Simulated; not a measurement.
# The cost of calculations on Zn2F3

Zn2F3 has 5 atoms, and is taken here with a charge of +1 and with spin multiplicity 1. A run at the PBE0-D4/def2-TZVP level (189 basis functions) took 3.2 s, on 4 threads of an Arm Neoverse V1. Every run below took under ten seconds.

Neighbour distances: Zn–Zn 2.93 Å, Zn–F 1.75 to 1.97 Å. Single points, run with an electronic-structure code. Settings: def2-TZVP (189 functions); no search from other starts. Each run used 4 threads of an Arm Neoverse V1.
- PBE-D4 (started from an earlier run): 2.4 s; energy −3857.41148 hartree, HOMO–LUMO gap 0.02 eV
- r²SCAN-D4 (started from an earlier run): 4.3 s; energy −3858.07881 hartree, HOMO–LUMO gap 0.41 eV
- PBE0-D4: 3.2 s; energy −3857.44412 hartree, HOMO–LUMO gap 2.28 eV

No ratio to PBE-D4 is drawn for r²SCAN-D4 or PBE0-D4, because of different settings or a start from an earlier run.

The PBE0-D4 run was launched with `dft run in.yaml --threads 4 --pin off --events-out ev --progress --plain --max-ram 4787MiB`.

Times are wall-clock times, each measured once on a host shared with other jobs, which makes it rough. The program was a development build of December 2026, and later builds may differ in speed. Results belong to these settings; their convergence is not shown here.
